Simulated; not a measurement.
How long does r²SCAN take for CH4BrSiZn?

CH4BrSiZn (SMILES [ZnH][CH2][SiH+]Br) has 8 atoms, and is taken here with a charge of +1 and with spin multiplicity 1. A run at the r²SCAN-D4/def2-SVP level (115 basis functions) took 3.0 s, on 2 threads of an Arm Neoverse V2. Every run below took under ten seconds.

Neighbour distances include: Si–Br 2.18 Å, Zn–C 2.11 Å, Si–C 1.83 Å, Zn–H 1.48 Å. Single points, computed with an electronic-structure code. Each one ran with 2 threads of an Arm Neoverse V2.

Method     Basis                     Energy (hartree)  HOMO–LUMO gap (eV)  Wall time  Notes
r²SCAN-D4  def2-SVP (115 functions)  −4682.53653       3.56                3.0 s      no search from other starts
HF         STO-3G (54 functions)     −4627.03609       –                   2.2 s

No cost ratio is given, since the runs differ in settings.

The r²SCAN-D4/def2-SVP run was launched with:
    dft run input.yaml --threads 2 --pin off --max-ram 4350MiB --events-out events.jsonl --progress --plain --runs-dir runs

Times are wall-clock times, each measured once on a host shared with other jobs, which makes it rough. The program was a development build of December 2026, and later builds may differ in speed. Unless noted, its times include a search for a lower state from other starts. Results belong to these settings; their convergence is not shown here.
